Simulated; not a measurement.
# What PBEsol and HSE06 cost for Mg64Ge32C

The system is a supercell of composition Mg64Ge32C with a charge of −1 per cell. A run at the HSE06 level (97 atoms, 1×1×1 shifted k mesh) needed 4.4 min, on one NVIDIA GB300 GPU and 8 threads of an Arm Neoverse V2.

Cell: 97 atoms, edges of 12.727 Å, angles of 90°, 21.25 Å³ per atom. Single point with forces, populations and analysis of states, run with an electronic-structure code. Settings: plane waves to 420 eV with PAW; a 1×1×1 shifted k mesh; spin-polarised; symmetry off. HSE06 took 4.4 min on one NVIDIA GB300 GPU and 8 threads of an Arm Neoverse V2. Result: largest force 0.117 eV/Å.

At one k point in this cell, the results of HSE06 may be off.

Starting cell: 97 atoms, edges of 12.727 Å, angles of 90°, 21.25 Å³ per atom. Its atoms' positions may differ from those above. Relaxation of the atoms, computed with an electronic-structure code. Further output: populations. Settings: plane waves to 420 eV with PAW; a 1×1×1 shifted k mesh; spin-polarised; symmetry off. PBEsol took 29 s on one NVIDIA GB300 GPU and 8 threads of an Arm Neoverse V2. Result: gap 0.10 eV, net moment 1.00 μB.

The HSE06 run was launched with `dft run in.yaml --threads 8 --pin off --max-ram 118750MiB --runs-dir r --events-out ev --progress --plain --backend cuda --devices 0,`.

Times are wall-clock times, each measured once on a shared host, where other jobs can slow it. Other jobs may have used the GPU too. The times of the program are those of a development build of December 2026. With spin, its times can include a search for a lower state. Gaps lie between the cell's highest filled and lowest empty level on the k mesh. The results hold for the settings shown, and need not be converged.
